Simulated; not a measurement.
# GeHOCl2: results and run times by method

GeHOCl2 has 5 atoms, and is taken here as neutral and with spin multiplicity 2. A run at the CCSD(T)/def2-SVP level (87 basis functions) finished in 41 s, on 1 thread of an Arm Neoverse V2.

Neighbour distances: Ge–Cl 2.14 Å, Ge–O 1.78 Å, Ge–H 1.53 Å. Single points, run with an electronic-structure code. Settings: def2-SVP (87 functions); unrestricted. Each run used 1 thread of an Arm Neoverse V2.

| Method | Energy (hartree) | Correlation energy (hartree) | Wall time | Notes |
| --- | --- | --- | --- | --- |
| PBE | −3071.86269 | – | 18 s |  |
| r²SCAN | −3072.54148 | – | 41 s |  |
| HF | −3069.25091 | – | 11 s |  |
| B3LYP | −3072.70359 | – | 13 s |  |
| PBE0-D4 | −3071.99850 | – | 16 s |  |
| ωB97M-V | −3072.45950 | – | 62 s |  |
| MP2 | −3069.87377 | −0.62286 | 8.4 s | 20 frozen orbitals |
| CCSD(T) | −3069.92205 | −0.67114 | 41 s | 20 frozen orbitals |

No ratio to PBE is drawn for the higher levels, because of different settings or searches for a lower state. MP2 gives 93 % of the correlation energy of CCSD(T).

The CCSD(T) run was launched with `dft run input.yaml --threads 1 --pin off --max-ram 3480MiB --events-out events.jsonl --progress --plain --runs-dir runs`.

Times are wall-clock times, each measured once on a shared host, where other jobs can slow it. The program was a development build of December 2026, and later builds may differ in speed. Unless noted, its times include a search for a lower state from other starts. Results belong to these settings; their convergence is not shown here.
